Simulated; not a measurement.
# C4H9FGeSi at 2 levels of theory: results, times and hardware

C4H9FGeSi (SMILES C#C[SiH2]C[CH2][GeH2][F]) has 16 atoms, and is taken here as neutral and with spin multiplicity 1. A run at the r²SCAN-D4/def2-SVP level (165 basis functions) finished in 2.2 s, on 4 threads of an Arm Neoverse V2. Every run below took under ten seconds.

Neighbour distances include: Ge–F 1.76 Å, Ge–C 1.98 Å, Si–C 1.85 to 1.91 Å, C–C 1.20 to 1.53 Å. Single points, run with an electronic-structure code. Each one ran with 4 threads of an Arm Neoverse V2.

| Method | Basis | Energy (hartree) | Wall time | Notes |
| --- | --- | --- | --- | --- |
| r²SCAN-D4 | def2-SVP (165 functions) | −2623.42698 | 2.2 s | no search from other starts |
| HF | STO-3G (61 functions) | −2590.22404 | 0.24 s |  |

No cost ratio is given, since the runs differ in settings.

The r²SCAN-D4/def2-SVP run was launched with `dft run input.yaml --threads 4 --pin off --max-ram 7830MiB --events-out events.jsonl --progress --plain --runs-dir runs`.

Times are wall-clock times, each measured once on a shared host, where other jobs can slow it. The times of the program are those of a development build of December 2026. Unless noted, its times include a search for a lower state from other starts. Results belong to these settings; their convergence is not shown here.
